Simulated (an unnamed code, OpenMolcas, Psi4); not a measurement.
# What PBE and CCSD(T) cost for InPH6

InPH6 has 8 atoms, and is taken here with a charge of +1 and with spin multiplicity 2. A run at the CCSD(T)/def2-SVP level (74 basis functions) finished in 36 s in the unnamed code, on 1 thread of an Intel Xeon Platinum 8488C (Sapphire Rapids).

Neighbour distances: In–P 2.78 Å, In–H 1.73 Å, P–H 1.41 Å. Single points, computed with the unnamed code. Settings: def2-SVP (74 functions); unrestricted; core potential. Each run used 1 thread of an Intel Xeon Platinum 8488C (Sapphire Rapids).

| Method | Energy (hartree) | Correlation energy (hartree) | Wall time | Notes |
| --- | --- | --- | --- | --- |
| PBE | −534.40207 | – | 22 s |  |
| SVWN5 | −532.93602 | – | 11 s |  |
| r²SCAN | −534.61632 | – | 43 s |  |
| HF | −532.94251 | – | 6.9 s |  |
| B3LYP | −534.66592 | – | 43 s |  |
| HSE06 | −534.42598 | – | 62 s |  |
| PBE0 | −534.43513 | – | 41 s |  |
| B2PLYP | −534.14385 | – | 37 s | 9 frozen orbitals |
| MP2 | −533.16302 | −0.22051 | 7.8 s | 9 frozen orbitals |
| RPA@PBE0 | −533.33851 | −0.42105 | 55 s | 9 frozen orbitals |
| CCSD(T) | −533.22004 | −0.27753 | 36 s | 9 frozen orbitals |

No ratio to PBE is drawn for the higher levels, because of different settings or searches for a lower state. MP2 gives 79 % of the correlation energy of CCSD(T).

The geometry is the same as above. Single points, computed with Psi4 1.11. Settings: def2-SVP (74 functions); unrestricted; core potential. Each run used 1 thread of an Intel Xeon Platinum 8488C (Sapphire Rapids).

| Method | Energy (hartree) | Correlation energy (hartree) | Notes |
| --- | --- | --- | --- |
| TPSSh | −534.53841 | – |  |
| DSD-PBEP86 | −533.78070 | – | 9 frozen orbitals; density fitting for correlation |
| MP3 | −533.19801 | −0.25611 | 9 frozen orbitals |

No ratio to TPSSh is drawn for DSD-PBEP86 or MP3, since the runs differ in settings.

The geometry is the same as above. Single points, computed with OpenMolcas 26.06. Settings: def2-SVP (74 functions); core potential. Each one ran with 1 thread of an Intel Xeon 6975P-C (Granite Rapids).

| Method | Energy (hartree) | Notes |
| --- | --- | --- |
| PBE | −534.40206 | unrestricted |
| r²SCAN | −534.61622 | unrestricted |
| HF | −532.94251 | unrestricted |
| PBE0 | −534.43512 | unrestricted |
| CCSD(T) | −533.21998 | 9 frozen orbitals; restricted open-shell |

The CCSD(T) (unnamed code) run was launched with `dft run job.yaml --threads 1 --pin off --max-ram 3480MiB --events-out events.jsonl --progress --plain --runs-dir runs`.

Each time is the wall time of a single run on a host shared with other jobs, which makes it rough. The unnamed code was a development build of December 2026, and later builds may differ in speed. Unless noted, its times include a search for a lower state from other starts. Results belong to these settings; their convergence is not shown here.
